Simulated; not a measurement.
# Timings for VN3H6: PBE, B3LYP and more

VN3H6 has 10 atoms, and is taken here as neutral and with spin multiplicity 1. A run at the B3LYP-D4/def2-TZVP level (174 basis functions) finished in 1.2 s, on 4 threads of an Intel Xeon 6975P-C (Granite Rapids), building on an earlier run.

Neighbour distances: V–N 1.79 to 1.83 Å, V–H 2.30 Å, N–H 1.02 to 1.05 Å. Single points, run with an electronic-structure code. Settings: def2-TZVP (174 functions); no search from other starts; started from an earlier run. Hardware for each run: 4 threads of an Intel Xeon 6975P-C (Granite Rapids).

| Method | Energy (hartree) | HOMO–LUMO gap (eV) | Wall time |
| --- | --- | --- | --- |
| LDA | −1108.47319 | 0.37 | 0.60 s |
| PBE-D4 | −1111.55986 | 0.58 | 0.85 s |
| r²SCAN-D4 | −1111.84685 | 1.09 | 1.6 s |
| B3LYP-D4 | −1111.99804 | 3.15 | 1.2 s |
| PBE0-D4 | −1111.55289 | 3.71 | 1.4 s |
| ωB97M-V | −1111.81658 | 8.50 | 9.0 s |

No ratio to PBE-D4 is drawn for the higher levels, because of a start from an earlier run.

The B3LYP-D4 run was launched with `dft run in.yaml --threads 4 --pin off --events-out ev --progress --plain --max-ram 8704MiB`.

Times are wall-clock times, each measured once on a host shared with other jobs, which makes it rough. The times of the program are those of a development build of December 2026. Results belong to these settings; their convergence is not shown here.
